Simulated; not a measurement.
# ZnCl3 at 3 levels of theory: results, times and hardware

ZnCl3 has 4 atoms, and is taken here as neutral and with spin multiplicity 2. A run at the PBE0-D4/def2-TZVPD level (189 basis functions) needed 29 s, on 4 threads of an Intel Xeon at 2.5 GHz, building on an earlier run. Every run below took under a minute.

Neighbour distances: Zn–Cl 2.24 Å. Single points, computed with an electronic-structure code. Settings: def2-TZVPD (189 functions); unrestricted; no search from other starts; started from an earlier run. Each one ran with 4 threads of an Intel Xeon at 2.5 GHz.
- PBE-D4: 9.1 s; energy −3159.28297 hartree
- r²SCAN-D4: 33 s; energy −3160.00303 hartree
- PBE0-D4: 29 s; energy −3159.39373 hartree

No ratio to PBE-D4 is drawn for r²SCAN-D4 or PBE0-D4, because of a start from an earlier run.

The PBE0-D4 run was launched with `dft run in.yaml --threads 4 --pin off --events-out ev --progress --plain --max-ram 3916MiB`.

Each time is the wall time of a single run on a shared host, where other jobs can slow it. The program was a development build of December 2026, and later builds may differ in speed. The results hold for the settings shown, and need not be converged.
